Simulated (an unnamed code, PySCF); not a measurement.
SiNH4OF: results and run times by method

SiNH4OF (SMILES N[SiH](O)F) has 8 atoms, and is taken here as neutral and with spin multiplicity 1. A run at the CCSD(T)/def2-QZVPP level (361 basis functions) needed 13 s in the unnamed code, on one NVIDIA H100 GPU and 2 threads of an AMD EPYC 7R13 (Zen 3).

Neighbour distances include: Si–F 1.60 Å, Si–O 1.63 Å, Si–N 1.70 Å, Si–H 1.47 Å. Single points, computed with the unnamed code.

Method     Basis                       Energy (hartree)  Correlation energy (hartree)  HOMO–LUMO gap (eV)  Dipole (D)  Wall time  Hardware                                            Notes
LDA        def2-TZVPP (191 functions)  −519.19660        –                             6.44                –           2.3 s      2 threads, AMD EPYC 7R13 (Zen 3)
BLYP-D4    def2-TZVPP (191 functions)  −521.96096        –                             6.21                –           2.5 s      2 threads, AMD EPYC 7R13 (Zen 3)
B97M-V     def2-TZVPP (191 functions)  −521.85023        –                             7.03                –           8.1 s      2 threads, AMD EPYC 7R13 (Zen 3)
r²SCAN-D4  def2-TZVPP (191 functions)  −521.86203        –                             7.45                2.55        7.0 s      2 threads, AMD EPYC 7R13 (Zen 3)                    also forces
BHLYP-D4   def2-TZVPP (191 functions)  −521.89998        –                             10.73               –           2.5 s      2 threads, AMD EPYC 7R13 (Zen 3)
HSE06-D4   def2-TZVPP (191 functions)  −521.61696        –                             7.95                –           2.5 s      2 threads, AMD EPYC 7R13 (Zen 3)
PBE0-D4    def2-TZVPP (191 functions)  −521.63404        –                             8.73                –           2.2 s      2 threads, AMD EPYC 7R13 (Zen 3)
B2PLYP     def2-TZVPP (191 functions)  −521.73476        –                             –                   –           3.5 s      2 threads, AMD EPYC 7R13 (Zen 3)                    8 frozen orbitals
RPA@PBE    def2-TZVPP (191 functions)  −521.53548        −1.28543                      –                   –           3.7 s      2 threads, AMD EPYC 7R13 (Zen 3)                    8 frozen orbitals
CCSD(T)    def2-TZVPP (191 functions)  −521.17082        −0.87126                      –                   –           3.2 s      1 × NVIDIA H100 + 2 threads, AMD EPYC 7R13 (Zen 3)  8 frozen orbitals
CCSD(T)    def2-QZVPP (361 functions)  −521.25893        −0.93807                      –                   –           13 s       1 × NVIDIA H100 + 2 threads, AMD EPYC 7R13 (Zen 3)  8 frozen orbitals

At the same numerical settings on the same kind of machine, RPA@PBE/def2-TZVPP took about as long as B2PLYP/def2-TZVPP. No ratio to B2PLYP/def2-TZVPP is drawn for CCSD(T)/def2-TZVPP or CCSD(T)/def2-QZVPP, since the runs differ in hardware or settings. A busy host probably lengthened the runs of LDA/def2-TZVPP and r²SCAN-D4/def2-TZVPP.

Another geometry was used too. Neighbour distances include: Si–F 1.60 Å, Si–O 1.65 Å, Si–N 1.71 Å, Si–H 1.42 Å. Single points, run with PySCF 2.14.0. Each run used 1 thread of an Arm Neoverse V2.

Method       Basis                      Energy (hartree)  HOMO–LUMO gap (eV)  Notes
PBE0-2       def2-mTZVP (96 functions)  −521.30158        –                   8 frozen orbitals
G₀W₀@M06-HF  ADZP (141 functions)       –                 11.51               density fitting with cc-pvdz-jkfit

The GW gap is that between quasiparticle levels.

Neighbour distances at the start include: Si–F 1.60 Å, Si–O 1.63 Å, Si–N 1.62 Å, Si–H 1.49 Å. Geometry optimisations, run with the unnamed code.

Method     Basis                      Energy (hartree)  Dipole (D)  Wall time  Hardware
PBE-D4     def2-SVP (80 functions)    −521.18996        2.71        16 s       2 threads, AMD EPYC 7R13 (Zen 3)
r²SCAN-D4  def2-mTZVP (96 functions)  −521.82578        2.66        30 s       2 threads, Arm Neoverse V1
PBE0-D4    cc-pVDZ (80 functions)     −521.49390        2.68        53 s       1 thread, Arm Neoverse N1

No ratio to PBE-D4/def2-SVP is drawn for r²SCAN-D4/def2-mTZVP or PBE0-D4/cc-pVDZ, since the runs differ in hardware and settings. A busy host probably lengthened the run of PBE-D4/def2-SVP.

The CCSD(T)/def2-QZVPP run was launched with:
    dft run in.yaml --threads 2 --pin off --events-out ev --progress --plain --max-ram 22528MiB --backend cuda --devices 0, --max-vram 18GiB

Times are wall-clock times, each measured once on a shared host, where other jobs can slow it. Other jobs may have used the GPU too. The unnamed code was a development build of December 2026, and later builds may differ in speed. Unless noted, its times include a search for a lower state from other starts. The results hold for the settings shown, and need not be converged.
